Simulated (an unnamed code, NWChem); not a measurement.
# SnSiH3ClF2: results and run times by method

SnSiH3ClF2 (SMILES [F][Sn]([F])([SiH3])[Cl]) has 8 atoms, and is taken here as neutral and with spin multiplicity 1. A run at the CCSD(T)/def2-TZVPP level (238 basis functions) needed 4.4 min in the unnamed code, on 4 threads of an Arm Neoverse V1.

Neighbour distances: Sn–Cl 2.30 Å, Sn–Si 2.56 Å, Sn–F 1.91 Å, Si–H 1.48 Å. Single points, computed with the unnamed code. Settings: core potential. Each run used 4 threads of an Arm Neoverse V1.

| Method | Basis | Energy (hartree) | Correlation energy (hartree) | HOMO–LUMO gap (eV) | Dipole (D) | Wall time | Notes |
| --- | --- | --- | --- | --- | --- | --- | --- |
| LDA | def2-TZVPP (238 functions) | −1161.44333 | – | 4.77 | – | 1.4 s |  |
| revPBE-D4 | def2-TZVPP (238 functions) | −1165.56516 | – | 4.99 | – | 2.4 s |  |
| B97M-V | def2-TZVPP (238 functions) | −1165.45537 | – | 5.61 | – | 10 s |  |
| r²SCAN-D4 | def2-TZVPP (238 functions) | −1165.66400 | – | 5.53 | 4.88 | 6.0 s | also forces |
| CAM-B3LYP-D4 | def2-TZVPP (238 functions) | −1165.68452 | – | 9.40 | – | 4.2 s |  |
| HSE06-D4 | def2-TZVPP (238 functions) | −1165.23872 | – | 6.37 | – | 4.2 s |  |
| PBE0-D4 | def2-TZVPP (238 functions) | −1165.26310 | – | 7.14 | – | 3.9 s |  |
| PBE-QIDH | def2-TZVPP (238 functions) | −1164.86941 | – | – | – | 6.5 s | 16 frozen orbitals |
| MP2 | def2-QZVPP (426 functions) | −1164.10273 | −1.42304 | – | – | 18 s | 16 frozen orbitals |
| RPA@PBE | def2-TZVPP (238 functions) | −1164.30347 | −1.74497 | – | – | 6.5 s | 16 frozen orbitals |
| CCSD(T) | def2-TZVPP (238 functions) | −1163.83972 | −1.19544 | – | – | 4.4 min | 16 frozen orbitals |

At the same numerical settings on the same kind of machine, PBE-QIDH/def2-TZVPP took about 4.5 times as long as LDA/def2-TZVPP, RPA@PBE/def2-TZVPP about 4.5 times and CCSD(T)/def2-TZVPP about 180 times. No ratio to LDA/def2-TZVPP is drawn for r²SCAN-D4/def2-TZVPP or MP2/def2-QZVPP, since the runs differ in settings.

Neighbour distances: Sn–Cl 2.30 Å, Sn–Si 2.56 Å, Sn–F 1.91 Å, Si–H 1.48 Å. Single points with forces, run with NWChem 7.3.0. Each one ran with 1 thread of an Intel Xeon Platinum 8488C (Sapphire Rapids).

| Method | Basis | Energy (hartree) | Correlation energy (hartree) | HOMO–LUMO gap (eV) | Dipole (D) | Notes |
| --- | --- | --- | --- | --- | --- | --- |
| HF | 3-21G (81 functions) | −6940.65439 | – | 13.50 | 5.21 |  |
| CAM-B3LYP | def2-SVP (105 functions) | −1165.13235 | – | 9.50 | 4.85 | core potential |
| MP2 | 3-21G (81 functions) | −6941.04165 | −0.38726 | – | – | 30 frozen orbitals |

No ratio to HF/3-21G is drawn for CAM-B3LYP/def2-SVP or MP2/3-21G, since the runs differ in settings.

The CCSD(T)/def2-TZVPP run was launched with `dft run in.yaml --threads 4 --pin off --events-out ev --progress --plain --max-ram 10444MiB`.

Each time is the wall time of a single run on a shared host, where other jobs can slow it. The unnamed code was a development build of December 2026, and later builds may differ in speed. Unless noted, its times include a search for a lower state from other starts. Results belong to these settings; their convergence is not shown here.
